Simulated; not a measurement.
# RbBeYF6 at 3 levels of theory: results, times and hardware

The system is a crystal of composition RbBeYF6. A run at the r²SCAN level (18 atoms, 4×4×3 k mesh) finished in 35 s, on 1 thread of an AMD EPYC 9R45 (Zen 5). Every run below took under a minute.

Cell: 18 atoms, space group P2_1/m, edges of 6.565, 5.913 and 7.259 Å, angles of 90°, 113.7° and 90°, 14.34 Å³ per atom. Single points with forces, stress, populations and field gradients, run with an electronic-structure code. Settings: a 4×4×3 k mesh; no spin polarisation. Hardware for each run: 1 thread of an AMD EPYC 9R45 (Zen 5).

| Method | Basis | Gap (eV) | Pressure (GPa) | Largest force (eV/Å) | Wall time | Notes |
| --- | --- | --- | --- | --- | --- | --- |
| LDA | PAW, 420 eV | 7.09 | −7.5 | 0.359 | 14 s |  |
| PBE | PAW, 420 eV | 7.45 | −0.4 | 0.099 | 18 s | also fields on a grid |
| r²SCAN | PAW, 500 eV | 8.22 | −3.4 | 0.176 | 35 s |  |

No ratio to PBE is drawn for r²SCAN, since the runs differ in settings.

The r²SCAN run was launched with `dft run input.yaml --threads 1 --pin off --max-ram 2560MiB --backend cpu --events-out ev --progress --plain --runs-dir out`.

Each time is the wall time of a single run on a host shared with other jobs, which makes it rough. The program was a development build of December 2026, and later builds may differ in speed. Gaps are read on the k mesh, which can miss the band edges. Results belong to these settings; their convergence is not shown here.
